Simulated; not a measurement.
# What PBE and CCSD(T) cost for Li5H6

Li5H6 has 11 atoms, and is taken here as neutral and with spin multiplicity 2. A run at the CCSD(T)/def2-TZVPD level (139 basis functions) finished in 31 s, on 4 threads of an Arm Neoverse V2, building on an earlier run. Every run below took under a minute.

Neighbour distances: Li–Li 2.48 to 2.84 Å, Li–H 1.79 to 1.87 Å, H–H 0.75 Å. No bond of normal length joins Li5H4 and H2, which come within 2.11 Å. Single points, computed with an electronic-structure code. Settings: unrestricted; started from an earlier run. Each one ran with 4 threads of an Arm Neoverse V2.

| Method | Basis | Energy (hartree) | Correlation energy (hartree) | Wall time | Notes |
| --- | --- | --- | --- | --- | --- |
| LDA | def2-TZVP (106 functions) | −40.42817 | – | 0.60 s | no search from other starts |
| PBE-D4 | def2-TZVP (106 functions) | −41.07196 | – | 1.1 s | no search from other starts |
| r²SCAN-D4 | def2-TZVP (106 functions) | −41.17365 | – | 2.3 s | no search from other starts |
| BHLYP-D4 | def2-TZVP (106 functions) | −41.20028 | – | 1.2 s | no search from other starts |
| LC-ωPBE | def2-TZVP (106 functions) | −41.15549 | – | 2.5 s | no search from other starts |
| PBE0-D4 | def2-TZVP (106 functions) | −41.10244 | – | 1.8 s |  |
| PBE-QIDH | def2-TZVP (106 functions) | −41.10530 | – | 1.6 s | no frozen orbitals; no search from other starts |
| MP2 | def2-TZVP (106 functions) | −41.01883 | −0.28259 | 0.35 s | no frozen orbitals; no search from other starts |
| RPA@PBE | def2-TZVP (106 functions) | −41.36046 | −0.64635 | 1.6 s | no frozen orbitals; no search from other starts |
| CCSD(T) | def2-TZVPD (139 functions) | −41.09714 | −0.35523 | 31 s | no frozen orbitals; no search from other starts |

No ratio to PBE-D4/def2-TZVP is drawn for the higher levels, because of different settings or a start from an earlier run.

The CCSD(T)/def2-TZVPD run was launched with `dft run in.yaml --threads 4 --pin off --events-out ev --progress --plain --max-ram 3916MiB`.

Each time is the wall time of a single run on a shared host, where other jobs can slow it. The program was a development build of December 2026, and later builds may differ in speed. Unless noted, its times include a search for a lower state from other starts. Results belong to these settings; their convergence is not shown here.
